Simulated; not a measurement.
# Timings for AlSi2H4OCl: r²SCAN, CCSD(T) and more

AlSi2H4OCl has 9 atoms, and is taken here as neutral and with spin multiplicity 1. A run at the CCSD(T)/def2-SVP level (106 basis functions) took 7.5 s, on 2 threads of an Arm Neoverse V1. Every run below took under ten seconds.

Neighbour distances include: Al–Cl 2.15 Å, Si–Si 2.36 Å, Al–Si 2.58 to 2.80 Å, Si–O 1.60 Å. Single points, computed with an electronic-structure code. Hardware for each run: 2 threads of an Arm Neoverse V1.
- MP2 (def2-TZVPP, 255 functions; 21 frozen orbitals): 8.7 s; energy −1357.39318 hartree, correlation energy −0.73364 hartree
- CCSD(T) (def2-SVP, 106 functions; 21 frozen orbitals): 7.5 s; energy −1356.74730 hartree, correlation energy −0.63612 hartree

No cost ratio is given, since the runs differ in settings.

Another geometry was used too. Neighbour distances include: Al–Cl 2.04 Å, Si–Si 2.39 Å, Al–Si 2.54 to 2.81 Å, Si–O 1.58 Å. Single point, computed with an electronic-structure code. Settings: def2-SVP (106 functions); no search from other starts. r²SCAN-D4 took 3.0 s on 2 threads of an Arm Neoverse V1. Result: energy −1358.72987 hartree.

The CCSD(T)/def2-SVP run was launched with `dft run input.yaml --threads 2 --pin off --max-ram 4350MiB --events-out events.jsonl --progress --plain --runs-dir runs`.

Each time is the wall time of a single run on a shared host, where other jobs can slow it. The times of the program are those of a development build of December 2026. Unless noted, its times include a search for a lower state from other starts. Results belong to these settings; their convergence is not shown here.
